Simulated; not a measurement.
# What MP2 and CCSD(T) cost for CBr4

CBr4 (SMILES Br[C](Br)Br.[Br]) has 5 atoms, and is taken here as neutral and with spin multiplicity 3, which need not be its ground state. A run at the CCSD(T)/def2-SVP level (142 basis functions) took 2.3 min, on 2 threads of an Arm Neoverse V2.

Neighbour distances: C–Br 1.87 to 1.91 Å. No bond of normal length joins CBr3 and Br, which come within 3.04 Å. Single points, run with an electronic-structure code. Settings: unrestricted. Hardware for each run: 2 threads of an Arm Neoverse V2.

| Method | Basis | Energy (hartree) | Correlation energy (hartree) | Wall time | Notes |
| --- | --- | --- | --- | --- | --- |
| MP2 | def2-TZVPP (223 functions) | −10328.67708 | −1.22481 | 2.0 min | 37 frozen orbitals |
| CCSD(T) | def2-SVP (142 functions) | −10327.20308 | −1.06134 | 2.3 min | 37 frozen orbitals |

No cost ratio is given, since the runs differ in settings.

The CCSD(T)/def2-SVP run was launched with `dft run input.yaml --threads 2 --pin off --max-ram 4350MiB --events-out events.jsonl --progress --plain --runs-dir runs`.

Each time is the wall time of a single run on a shared host, where other jobs can slow it. The program was a development build of December 2026, and later builds may differ in speed. Unless noted, its times include a search for a lower state from other starts. The results hold for the settings shown, and need not be converged.
